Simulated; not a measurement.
# Timings for ZnCl2: PBE and r²SCAN

The system is a crystal of composition ZnCl2. A run at the r²SCAN level (12 atoms, 6×6×2 k mesh) finished in 81 s, on 4 threads of an Intel Xeon Platinum 8488C (Sapphire Rapids). Every run below took under five minutes.

Cell: 12 atoms, space group P6_322, edges of 6.487, 6.487 and 11.991 Å, angles of 90°, 90° and 120°, 36.41 Å³ per atom. Single points with forces and stress, computed with an electronic-structure code. Settings: no spin polarisation. Hardware for each run: 4 threads of an Intel Xeon Platinum 8488C (Sapphire Rapids).
- PBE (plane waves to 420 eV with PAW; 3×3×2 mesh): 2.5 s; gap 3.73 eV, pressure 0.0 GPa, largest force 0.001 eV/Å
- r²SCAN (plane waves to 500 eV with PAW; 6×6×2 mesh; also bands on a path, DOS, populations and fields on a grid): 81 s; gap 4.41 eV, pressure −1.0 GPa, largest force 0.156 eV/Å

No cost ratio is given, since the runs differ in settings.

The r²SCAN run was launched with `dft run input.yaml --threads 4 --pin off --max-ram 8192MiB --backend cpu --events-out ev --progress --plain --runs-dir out`.

Times are wall-clock times, each measured once on a shared host, where other jobs can slow it. The times of the program are those of a development build of December 2026. Gaps are read on the k mesh, which can miss the band edges. The results hold for the settings shown, and need not be converged.
